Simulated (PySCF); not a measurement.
C6H6O2 at 4 levels of theory: results, times and hardware

C6H6O2 (SMILES CC(=O)c1ccoc1) has 14 atoms, and is taken here as neutral and with spin multiplicity 1. An NMR calculation at the PBE0/pcSseg-2 level (372 basis functions) took 95 s in PySCF, on 1 thread of an Arm Neoverse V1. Every run below took under five minutes.

Neighbour distances: C–O 1.21 to 1.36 Å, C–C 1.35 to 1.50 Å, C–H 1.08 to 1.09 Å. NMR calculations, run with PySCF 2.14.0 (with in-house routines). Settings: pcSseg-2 (372 functions); density fitting. Each one ran with 1 thread of an Arm Neoverse V1.

Method   Mean C shielding (ppm)  Mean H shielding (ppm)  HOMO–LUMO gap (eV)  Wall time  Notes
KT3      60.5                    26.71                   3.69                1.7 min
B97-2    54.9                    26.66                   5.54                83 s
PBE0     53.0                    26.52                   5.85                95 s       also field gradients and fields on a grid
ωB97X-D  51.7                    26.63                   9.46                1.8 min

On like hardware and at like settings, ωB97X-D took about 1.1 times as long as KT3. No ratio to KT3 is drawn for PBE0, since the runs differ in settings.

Each time is the wall time of a single run on a shared host, where other jobs can slow it. The results hold for the settings shown, and need not be converged.
